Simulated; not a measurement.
# C2HOS: results and run times by method

C2HOS has 5 atoms, and is taken here with a charge of −1 and with spin multiplicity 1. A run at the CCSD(T)/def2-TZVPPD level (182 basis functions) took 48 s, on 2 threads of an Arm Neoverse V1. Every run below took under a minute.

Neighbour distances: S–O 1.69 Å, C–O 1.34 Å, C–C 1.24 Å, S–H 1.35 Å. Single points, run with an electronic-structure code. Settings: def2-TZVPPD (182 functions). Each one ran with 2 threads of an Arm Neoverse V1.

| Method | Energy (hartree) | Correlation energy (hartree) | HOMO–LUMO gap (eV) | Wall time | Notes |
| --- | --- | --- | --- | --- | --- |
| PBE-D4 | −549.83824 | – | – | 1.9 s |  |
| r²SCAN-D4 | −550.06105 | – | – | 4.2 s |  |
| B3LYP-D4 | −550.19928 | – | – | 3.2 s |  |
| PBE0-D4 | −549.85710 | – | 3.37 | 2.7 s |  |
| ωB97M-V | −550.10588 | – | – | 8.5 s |  |
| CCSD(T) | −549.40293 | −0.77989 | – | 48 s | 8 frozen orbitals |

On like hardware and at like settings, r²SCAN-D4 took about 2.2 times as long as PBE-D4, ωB97M-V about 4.6 times and CCSD(T) about 26 times.

The CCSD(T) run was launched with `dft run in.yaml --threads 2 --pin off --events-out ev --progress --plain --max-ram 4352MiB`.

Each time is the wall time of a single run on a shared host, where other jobs can slow it. The program was a development build of December 2026, and later builds may differ in speed. Unless noted, its times include a search for a lower state from other starts. Results belong to these settings; their convergence is not shown here.
